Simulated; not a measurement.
# How long does MP2 take for VH8O4F2?

VH8O4F2 has 15 atoms, and is taken here with a charge of +1 and with spin multiplicity 1. A run at the MP2/def2-TZVP level (279 basis functions) needed 15 s, on 4 threads of an Arm Neoverse V2, building on an earlier run. Every run below took under a minute.

Neighbour distances: V–F 1.75 Å, V–O 2.05 to 2.17 Å, O–H 0.98 Å. Single points, run with an electronic-structure code. Settings: def2-TZVP (279 functions); no search from other starts; started from an earlier run. Hardware for each run: 4 threads of an Arm Neoverse V2.

| Method | Energy (hartree) | Correlation energy (hartree) | HOMO–LUMO gap (eV) | Wall time | Notes |
| --- | --- | --- | --- | --- | --- |
| LDA | −1443.99196 | – | – | 1.8 s |  |
| PBE-D4 | −1448.85774 | – | 0.07 | 3.9 s |  |
| r²SCAN-D4 | −1449.33337 | – | 0.61 | 9.0 s |  |
| HF | −1446.07249 | – | 14.93 | 13 s |  |
| PBE0-D4 | −1448.86171 | – | 3.99 | 7.0 s |  |
| ωB97M-V | −1449.37271 | – | 9.36 | 44 s |  |
| B2PLYP | −1449.08706 | – | – | 10 s | 11 frozen orbitals |
| MP2 | −1447.94721 | −1.87471 | – | 15 s | 11 frozen orbitals |

No ratio to PBE-D4 is drawn for the higher levels, because of a start from an earlier run.

The MP2 run was launched with `dft run in.yaml --threads 4 --pin off --events-out ev --progress --plain --max-ram 8704MiB`.

Times are wall-clock times, each measured once on a host shared with other jobs, which makes it rough. The program was a development build of December 2026, and later builds may differ in speed. Results belong to these settings; their convergence is not shown here.
